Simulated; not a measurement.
# C3H4N: results and run times by method

C3H4N has 8 atoms, and is taken here with a charge of +1 and with spin multiplicity 1. A run at the CCSD(T)/def2-TZVPP level (180 basis functions) finished in 31 s, on 2 threads of an Arm Neoverse V2. Every run below took under a minute.

Neighbour distances: C–N 1.39 to 1.50 Å, C–C 1.19 Å, N–H 1.04 Å, C–H 1.07 to 1.11 Å. Single points, computed with an electronic-structure code. Settings: def2-TZVPP (180 functions). Each one ran with 2 threads of an Arm Neoverse V2.

| Method | Energy (hartree) | Correlation energy (hartree) | HOMO–LUMO gap (eV) | Wall time | Notes |
| --- | --- | --- | --- | --- | --- |
| PBE-D4 | −170.77356 | – | – | 1.4 s |  |
| r²SCAN-D4 | −170.88246 | – | – | 2.5 s |  |
| B3LYP-D4 | −171.00419 | – | – | 2.0 s |  |
| PBE0-D4 | −170.78307 | – | 4.12 | 1.6 s |  |
| ωB97M-V | −170.92812 | – | – | 5.5 s |  |
| CCSD(T) | −170.63688 | −0.69066 | – | 31 s | 4 frozen orbitals |

With matching settings and hardware, r²SCAN-D4 took about 1.9 times as long as PBE-D4, ωB97M-V about 4.1 times and CCSD(T) about 23 times.

The CCSD(T) run was launched with `dft run in.yaml --threads 2 --pin off --events-out ev --progress --plain --max-ram 4352MiB`.

Times are wall-clock times, each measured once on a host shared with other jobs, which makes it rough. The program was a development build of December 2026, and later builds may differ in speed. Unless noted, its times include a search for a lower state from other starts. Results belong to these settings; their convergence is not shown here.
